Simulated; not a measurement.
# Timings for AlBSiH: HF and r²SCAN

AlBSiH (SMILES [B+]=[SiH][Al]) has 4 atoms, and is taken here with a charge of +1 and with spin multiplicity 3, which need not be its ground state. A run at the r²SCAN-D4/def2-SVP level (55 basis functions) took 3.3 s, on 1 thread of an Arm Neoverse V1. Every run below took under ten seconds.

Neighbour distances: Al–Si 2.47 Å, B–Si 1.85 Å, Si–H 1.54 Å. Single points, computed with an electronic-structure code. Settings: unrestricted. Each run used 1 thread of an Arm Neoverse V1.

| Method | Basis | Energy (hartree) | Wall time | Notes |
| --- | --- | --- | --- | --- |
| r²SCAN-D4 | def2-SVP (55 functions) | −556.62677 | 3.3 s | no search from other starts |
| HF | STO-3G (24 functions) | −549.21511 | 0.52 s |  |

No ratio is drawn from the two times, since the runs differ in settings.

The r²SCAN-D4/def2-SVP run was launched with `dft run input.yaml --threads 1 --pin off --max-ram 2610MiB --events-out events.jsonl --progress --plain --runs-dir runs`.

Times are wall-clock times, each measured once on a shared host, where other jobs can slow it. The times of the program are those of a development build of December 2026. Unless noted, its times include a search for a lower state from other starts. Results belong to these settings; their convergence is not shown here.
